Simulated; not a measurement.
# The cost of calculations on C2H4O2Si

C2H4O2Si has 9 atoms, and is taken here with a charge of −1 and with spin multiplicity 2. A run at the MP2/def2-SVP level (94 basis functions) finished in 5.1 s, on 1 thread of an Intel Xeon Platinum 8259CL (Cascade Lake). Every run below took under ten seconds.

Neighbour distances include: Si–O 1.78 to 1.93 Å, Si–C 2.30 Å, C–O 1.32 to 1.36 Å, C–C 1.36 Å. Single points, computed with an electronic-structure code. Settings: def2-SVP (94 functions); unrestricted. Hardware for each run: 1 thread of an Intel Xeon Platinum 8259CL (Cascade Lake).

| Method | Energy (hartree) | Correlation energy (hartree) | Wall time | Notes |
| --- | --- | --- | --- | --- |
| PBE | −517.90605 | – | 3.9 s |  |
| r²SCAN | −518.16685 | – | 7.8 s |  |
| HF | −516.44791 | – | 3.3 s |  |
| B3LYP | −518.32801 | – | 5.7 s |  |
| PBE0-D4 | −517.94351 | – | 5.7 s |  |
| MP2 | −517.16944 | −0.72153 | 5.1 s | 9 frozen orbitals |

No ratio to PBE is drawn for the higher levels, because of searches for a lower state.

The MP2 run was launched with `dft run molecule.yaml --threads 1 --pin off --max-ram 3480MiB --events-out events.jsonl --progress --plain --runs-dir runs`.

Each time is the wall time of a single run on a shared host, where other jobs can slow it. The times of the program are those of a development build of December 2026. Unless noted, its times include a search for a lower state from other starts. The results hold for the settings shown, and need not be converged.
